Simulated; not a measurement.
# The cost of calculations on NaMo32S64

The system is a supercell of composition NaMo32S64 with a charge of +1 per cell. A run at the HSE06 level (97 atoms, 1×1×1 shifted k mesh) needed 36 s, on one NVIDIA H100 GPU and 4 threads of an AMD EPYC 7R13 (Zen 3), building on an earlier run.

Cell: 97 atoms, edges of 12.489, 12.489 and 12.083 Å, angles of 90°, 90° and 120°, 16.83 Å³ per atom. Single points with forces, computed with an electronic-structure code. Settings: no spin polarisation. Each one ran with one NVIDIA H100 GPU and 4 threads of an AMD EPYC 7R13 (Zen 3).
- PBE (plane waves to 420 eV with PAW (an earlier set); 2×2×2 shifted mesh; started from an earlier run; also populations and analysis of states): 14 s; gap 1.05 eV, largest force 0.026 eV/Å
- r²SCAN (plane waves to 500 eV with PAW (an earlier set); 1×1×1 shifted mesh): 7.8 s; gap 1.40 eV, largest force 0.225 eV/Å
- HSE06 (plane waves to 420 eV with PAW (an earlier set); 1×1×1 shifted mesh; started from an earlier run; also populations and analysis of states): 36 s; gap 1.87 eV, largest force 0.562 eV/Å

No ratio to PBE is drawn for r²SCAN or HSE06, since the runs differ in settings.

Times are wall-clock times, each measured once on a host shared with other jobs, which makes it rough. Other jobs may have used the GPU too. The program was a development build of December 2026, and later builds may differ in speed. Gaps lie between the cell's highest filled and lowest empty level on the k mesh. Results belong to these settings; their convergence is not shown here.
